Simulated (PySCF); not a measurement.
# How long does HSE06 take for C2H2BCl2?

C2H2BCl2 (SMILES C#C[BH-](Cl)Cl) has 7 atoms, and is taken here with a charge of −1 and with spin multiplicity 1. A run at the HSE06/ma-def2-SVP level (108 basis functions) took 7.0 s in PySCF, on 1 thread of an Arm Neoverse V1. Every run below took under ten seconds.

Neighbour distances include: B–Cl 1.91 Å, C–C 1.22 Å, B–C 1.57 Å, C–H 1.07 Å. Single points, computed with PySCF 2.14.0 (with in-house routines). Settings: ma-def2-SVP (108 functions); density fitting. Hardware for each run: 1 thread of an Arm Neoverse V1.

| Method | Energy (hartree) | HOMO–LUMO gap (eV) | Wall time | Notes |
| --- | --- | --- | --- | --- |
| HSE06 | −1022.02684 | 5.82 | 7.0 s |  |
| ωB97X-D3(BJ) | −1022.56184 | 11.07 | 2.6 s | continuum solvent, dichloromethane |

No ratio is drawn from the two times, since the runs differ in settings.

Times are wall-clock times, each measured once on a host shared with other jobs, which makes it rough. The results hold for the settings shown, and need not be converged.
